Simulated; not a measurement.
# The cost of calculations on CH7BN2O

CH7BN2O (SMILES NCNBO) has 12 atoms, and is taken here as neutral and with spin multiplicity 1. A run at the r²SCAN-D4/def2-SVP level (105 basis functions) needed 2.1 s, on 2 threads of an Arm Neoverse V1. Every run below took under ten seconds.

Neighbour distances include: C–N 1.44 to 1.46 Å, B–O 1.35 Å, B–N 1.40 Å, O–H 0.96 Å. Single points, run with an electronic-structure code. Each run used 2 threads of an Arm Neoverse V1.

| Method | Basis | Energy (hartree) | HOMO–LUMO gap (eV) | Wall time | Notes |
| --- | --- | --- | --- | --- | --- |
| r²SCAN-D4 | def2-SVP (105 functions) | −251.64415 | 6.83 | 2.1 s | no search from other starts |
| HF | STO-3G (32 functions) | −247.25001 | – | 0.16 s |  |

No cost ratio is given, since the runs differ in settings.

The r²SCAN-D4/def2-SVP run was launched with `dft run input.yaml --threads 2 --pin off --max-ram 5220MiB --events-out events.jsonl --progress --plain --runs-dir runs`.

Times are wall-clock times, each measured once on a shared host, where other jobs can slow it. The program was a development build of December 2026, and later builds may differ in speed. Unless noted, its times include a search for a lower state from other starts. Results belong to these settings; their convergence is not shown here.
